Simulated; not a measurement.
# Timings for C7H7ClF: HF and r²SCAN

C7H7ClF (SMILES FC(Cl)C1C=CC=C[CH+]1) has 16 atoms, and is taken here with a charge of +1 and with spin multiplicity 1. A run at the r²SCAN-D4/def2-SVP level (165 basis functions) finished in 2.3 s, on 4 threads of an Arm Neoverse V1. Every run below took under ten seconds.

Neighbour distances: C–Cl 1.78 Å, C–F 1.35 Å, C–C 1.37 to 1.58 Å, C–H 1.08 to 1.10 Å. Single points, computed with an electronic-structure code. Each one ran with 4 threads of an Arm Neoverse V1.

| Method | Basis | Energy (hartree) | Wall time | Notes |
| --- | --- | --- | --- | --- |
| r²SCAN-D4 | def2-SVP (165 functions) | −830.03409 | 2.3 s | no search from other starts |
| HF | STO-3G (56 functions) | −818.27186 | 0.28 s |  |

No cost ratio is given, since the runs differ in settings.

The r²SCAN-D4/def2-SVP run was launched with `dft run input.yaml --threads 4 --pin off --max-ram 7830MiB --events-out events.jsonl --progress --plain --runs-dir runs`.

Times are wall-clock times, each measured once on a host shared with other jobs, which makes it rough. The times of the program are those of a development build of December 2026. Unless noted, its times include a search for a lower state from other starts. The results hold for the settings shown, and need not be converged.
